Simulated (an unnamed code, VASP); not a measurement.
# Sr2ZrO4 at 2 levels of theory: results, times and hardware

The system is a crystal of composition Sr2ZrO4. A relaxation of cell and atoms at the r²SCAN+rVV10 level (7 atoms, 4×4×8 k mesh) needed 76 min in VASP, with 1 MPI rank on an Intel Xeon.

Starting cell: 7 atoms, space group P4/mmm, edges of 6.063, 6.063 and 3.305 Å, angles of 90°, 17.35 Å³ per atom. Relaxation of cell and atoms, computed with VASP 6.6.1. Settings: plane waves to 660 eV with PAW (O, Sr_sv, Zr_sv); a 4×4×8 k mesh; no spin polarisation. r²SCAN+rVV10 took 76 min with 1 MPI rank on an Intel Xeon. Result: relaxed volume 17.63 Å³/atom, no gap.

The time of r²SCAN+rVV10 includes a first relaxation with PBE, which took 21 min.

Starting cell: 7 atoms, space group P4/mmm, edges of 5.611, 5.611 and 7.785 Å, angles of 90°, 35.02 Å³ per atom. Relaxation of cell and atoms, run with the unnamed code. Settings: plane waves to 420 eV with PAW; an 8×8×6 k mesh; no spin polarisation. PBE result: relaxed volume 36.50 Å³/atom, no gap.

Each step of the r²SCAN+rVV10 run was launched with `mpirun -np 1 vasp_std > vasp.out`.

Each time is the wall time of a single run on a shared host, where other jobs can slow it. The results hold for the settings shown, and need not be converged.
